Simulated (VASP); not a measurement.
# How long does r²SCAN take for Al18HO?

The system is a slab of composition Al18HO. A run at the r²SCAN level (20 atoms, 1×2×1 k mesh) finished in 16 min in VASP, with 1 MPI rank on an Intel Xeon.

Cell: 20 atoms, edges of 5.728, 8.591 and 15.677 Å, angles of 90°, 90° and 60°. Single point with forces and stress, computed with VASP 6.6.1. Settings: plane waves to 520 eV with PAW (Al, H, O); a 3×2×1 k mesh; no spin polarisation. LDA took 7.3 min with 1 MPI rank on an Intel Xeon Platinum 8259CL (Cascade Lake). Result: no gap, largest force 0.331 eV/Å.

Another structure of this composition: 20 atoms, edges of 12.150, 5.728 and 13.864 Å, angles of 90°. Single point with forces and stress, computed with VASP 6.6.1. Settings: plane waves to 580 eV with PAW (Al, H, O); a 1×2×1 k mesh; no spin polarisation. r²SCAN took 16 min with 1 MPI rank on an Intel Xeon. Result: no gap, largest force 1.794 eV/Å.

The forces show that the atoms are well away from equilibrium. The time of r²SCAN includes a first step with PBE, which took 5.1 min.

Each step of the r²SCAN run was launched with `mpirun -np 1 vasp_std > vasp.out`.

Each time is the wall time of a single run on a shared host, where other jobs can slow it. The 1×2×1 mesh is coarse, and a denser one would cost more. The results hold for the settings shown, and need not be converged.
